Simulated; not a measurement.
# C5H2F4O at 3 levels of theory: results, times and hardware

C5H2F4O (SMILES Fc1cc(C(F)(F)F)co1) has 12 atoms, and is taken here as neutral and with spin multiplicity 1. A run at the CCSD(T)/def2-SVP level (150 basis functions) took 2.6 min, on 2 threads of an Intel Xeon at 2.7 GHz. Every run below took under five minutes.

Neighbour distances: C–F 1.31 to 1.34 Å, C–O 1.34 to 1.36 Å, C–C 1.36 to 1.49 Å, C–H 1.09 Å. Single points, computed with an electronic-structure code. Each one ran with 2 threads of an Intel Xeon at 2.7 GHz.
- MP2 (def2-TZVPP, 338 functions; 10 frozen orbitals): 34 s; energy −665.36155 hartree, correlation energy −1.98955 hartree
- CCSD(T) (def2-SVP, 150 functions; 10 frozen orbitals): 2.6 min; energy −664.19466 hartree, correlation energy −1.62511 hartree

No cost ratio is given, since the runs differ in settings.

Another geometry was used too. Neighbour distances: C–F 1.32 to 1.35 Å, C–O 1.34 Å, C–C 1.36 to 1.49 Å, C–H 1.07 Å. Single point, run with an electronic-structure code. Settings: def2-SVP (150 functions); no search from other starts. r²SCAN-D4 took 4.8 s on 2 threads of an Intel Xeon at 2.7 GHz. Result: energy −665.49568 hartree, HOMO–LUMO gap 5.05 eV.

The CCSD(T)/def2-SVP run was launched with `dft run input.yaml --threads 2 --pin off --max-ram 5220MiB --events-out events.jsonl --progress --plain --runs-dir runs`.

Each time is the wall time of a single run on a shared host, where other jobs can slow it. The program was a development build of December 2026, and later builds may differ in speed. Unless noted, its times include a search for a lower state from other starts. The results hold for the settings shown, and need not be converged.
